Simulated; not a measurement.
# The cost of calculations on C4H10N2Si

C4H10N2Si (SMILES C1C2CC1N[SiH2]N2) has 17 atoms, and is taken here as neutral and with spin multiplicity 1. A run at the CCSD(T)/def2-SVP level (152 basis functions) took 41 s, on 4 threads of an Arm Neoverse V1. Every run below took under a minute.

Neighbour distances include: Si–N 1.75 Å, C–N 1.46 Å, C–C 1.55 Å, Si–H 1.50 Å. Single points, computed with an electronic-structure code. Each one ran with 4 threads of an Arm Neoverse V1.
- MP2 (def2-TZVPP, 368 functions; 11 frozen orbitals): 13 s; energy −556.44884 hartree, correlation energy −1.20988 hartree
- CCSD(T) (def2-SVP, 152 functions; 11 frozen orbitals): 41 s; energy −555.92049 hartree, correlation energy −1.08507 hartree

No cost ratio is given, since the runs differ in settings.

Another geometry was used too. Neighbour distances include: Si–N 1.73 Å, C–N 1.44 Å, C–C 1.54 Å, Si–H 1.47 Å. Single point, computed with an electronic-structure code. Settings: def2-SVP (152 functions); no search from other starts. r²SCAN-D4 took 2.5 s on 4 threads of an Arm Neoverse V1. Result: energy −556.96286 hartree.

The CCSD(T)/def2-SVP run was launched with `dft run input.yaml --threads 4 --pin off --max-ram 7830MiB --events-out events.jsonl --progress --plain --runs-dir runs`.

Each time is the wall time of a single run on a host shared with other jobs, which makes it rough. The program was a development build of December 2026, and later builds may differ in speed. Unless noted, its times include a search for a lower state from other starts. Results belong to these settings; their convergence is not shown here.
